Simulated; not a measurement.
# Cd6S6: results and run times by method

Cd6S6 has 12 atoms, and is taken here with a charge of +1 and with spin multiplicity 2. A run at the B3LYP-D4/def2-TZVP level (462 basis functions) took 13 s, on one NVIDIA H100 GPU and 2 threads of an AMD EPYC 7R13 (Zen 3), building on an earlier run. Every run below took under a minute.

Neighbour distances: Cd–Cd 3.45 to 3.48 Å, Cd–S 2.36 Å. Single points, run with an electronic-structure code. Settings: def2-TZVP (462 functions); unrestricted; no search from other starts; density fitting; core potential. Each run used one NVIDIA H100 GPU and 2 threads of an AMD EPYC 7R13 (Zen 3).

| Method | Energy (hartree) | Wall time | Notes |
| --- | --- | --- | --- |
| PBE-D4 | −3395.00149 | 7.5 s | started from an earlier run |
| B3LYP-D4 | −3396.40631 | 13 s | started from an earlier run |
| PBE0-D4 | −3395.09938 | 15 s |  |

No ratio to PBE-D4 is drawn for B3LYP-D4 or PBE0-D4, because of different settings or a start from an earlier run.

The B3LYP-D4 run was launched with `dft run in.yaml --threads 2 --pin off --events-out ev --progress --plain --max-ram 32768MiB --backend cuda --devices 0, --max-vram 18GiB`.

Times are wall-clock times, each measured once on a host shared with other jobs, which makes it rough. Other jobs may have used the GPU too. The program was a development build of December 2026, and later builds may differ in speed. Results belong to these settings; their convergence is not shown here.
